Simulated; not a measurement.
BSiP at 14 levels of theory: results, times and hardware

BSiP has 3 atoms, and is taken here as neutral and with spin multiplicity 3, which need not be its ground state. A run at the CCSDT(Q)/cc-pVTZ level (98 basis functions) took 37 s, on one NVIDIA H100 GPU and 2 threads of an AMD EPYC 7R13 (Zen 3).

Neighbour distances: Si–P 2.13 Å, B–P 1.81 Å, B–Si 2.03 Å. Single points, run with an electronic-structure code.

Method    Basis                       Energy (hartree)  Correlation energy (hartree)  Wall time  Hardware                                            Notes
PBE       cc-pVTZ (98 functions)      −655.25390        –                             14 s       1 × NVIDIA H100 + 2 threads, AMD EPYC 7R13 (Zen 3)  unrestricted
B97M-V    cc-pVTZ (98 functions)      −655.44902        –                             9.5 s      1 × NVIDIA H100 + 2 threads, AMD EPYC 7R13 (Zen 3)  unrestricted
r²SCAN    cc-pVTZ (98 functions)      −655.52934        –                             9.5 s      1 × NVIDIA H100 + 2 threads, AMD EPYC 7R13 (Zen 3)  unrestricted
HF        cc-pVTZ (98 functions)      −654.26967        –                             4.3 s      1 thread, AMD EPYC 7R13 (Zen 3)                     unrestricted
B3LYP     cc-pVTZ (98 functions)      −655.62559        –                             9.0 s      1 × NVIDIA H100 + 2 threads, AMD EPYC 7R13 (Zen 3)  unrestricted
PBE0      cc-pVTZ (98 functions)      −655.30811        –                             12 s       1 × NVIDIA H100 + 2 threads, AMD EPYC 7R13 (Zen 3)  unrestricted
ωB97M-V   cc-pVTZ (98 functions)      −655.54122        –                             11 s       1 × NVIDIA H100 + 2 threads, AMD EPYC 7R13 (Zen 3)  unrestricted
B2PLYP    cc-pVTZ (98 functions)      −655.32360        –                             9.5 s      1 × NVIDIA H100 + 2 threads, AMD EPYC 7R13 (Zen 3)  11 frozen orbitals; unrestricted
MP2       cc-pVDZ (50 functions)      −654.49801        −0.25516                      1.8 s      1 thread, Arm Neoverse V1                           no frozen orbitals; unrestricted; also forces
RPA@PBE   cc-pVTZ (98 functions)      −654.77873        −0.54103                      12 s       1 × NVIDIA H100 + 2 threads, AMD EPYC 7R13 (Zen 3)  11 frozen orbitals; unrestricted
CCSD(T)   cc-pVTZ (98 functions)      −654.61661        −0.34692                      16 s       1 × NVIDIA H100 + 2 threads, AMD EPYC 7R13 (Zen 3)  11 frozen orbitals; unrestricted
CCSD(T)   def2-QZVPP (197 functions)  −654.64663        −0.36675                      45 s       4 threads, Arm Neoverse V1                          11 frozen orbitals; unrestricted
CCSDT     STO-3G (23 functions)       −646.86156        −0.14728                      3.2 s      1 thread, Arm Neoverse V1                           11 frozen orbitals; unrestricted
CCSDT(Q)  cc-pVTZ (98 functions)      −654.62052        −0.35083                      37 s       1 × NVIDIA H100 + 2 threads, AMD EPYC 7R13 (Zen 3)  11 frozen orbitals; unrestricted
full CI   STO-3G (23 functions)       −646.86261        –                             6.0 s      1 thread, Arm Neoverse V1                           11 frozen orbitals; restricted open-shell

No ratio to PBE/cc-pVTZ is drawn for the higher levels, because of different hardware or settings or searches for a lower state. ⟨S²⟩ of the unrestricted determinant reaches 2.27, against 2.00 for a pure spin state. CCSDT(Q)/cc-pVTZ lies 3.91 millihartree below CCSD(T)/cc-pVTZ. The T1 diagnostic reaches 0.057, so coupled cluster is less dependable here than usual.

The CCSDT(Q)/cc-pVTZ run was launched with:
    dft run in.yaml --threads 2 --pin off --events-out ev --progress --plain --max-ram 24576MiB --backend cuda --devices 0, --max-vram 18GiB

Each time is the wall time of a single run on a shared host, where other jobs can slow it. Other jobs may have used the GPU too. The times of the program are those of a development build of December 2026. Unless noted, its times include a search for a lower state from other starts. The results hold for the settings shown, and need not be converged.
